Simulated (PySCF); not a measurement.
# What ωB97X and PBE0 cost for C6H10NO

C6H10NO (SMILES C=CN1CCCC1[O-]) has 18 atoms, and is taken here with a charge of −1 and with spin multiplicity 1. An NMR calculation at the PBE0/pcSseg-1 level (186 basis functions) took 30 s in PySCF, on 1 thread of an Intel Xeon Platinum 8124M. Every run below took under a minute.

Neighbour distances: C–O 1.29 Å, C–N 1.34 to 1.56 Å, C–C 1.37 to 1.56 Å, C–H 1.09 to 1.14 Å. NMR calculation, run with PySCF 2.14.0 (with in-house routines). Settings: pcSseg-1 (186 functions); density fitting. PBE0 took 30 s on 1 thread of an Intel Xeon Platinum 8124M. Result: mean C shielding 114.4 ppm, mean H shielding 28.45 ppm, HOMO–LUMO gap 5.31 eV.

The geometry is the same as above. Single point, run with PySCF 2.14.0 (with in-house routines). Settings: ma-def2-SVP (194 functions); density fitting; continuum solvent, tetrahydrofuran. ωB97X-D3(BJ) took 19 s on 1 thread of an Intel Xeon Platinum 8124M. Result: energy −364.61693 hartree, HOMO–LUMO gap 8.88 eV.

Times are wall-clock times, each measured once on a host shared with other jobs, which makes it rough. The results hold for the settings shown, and need not be converged.
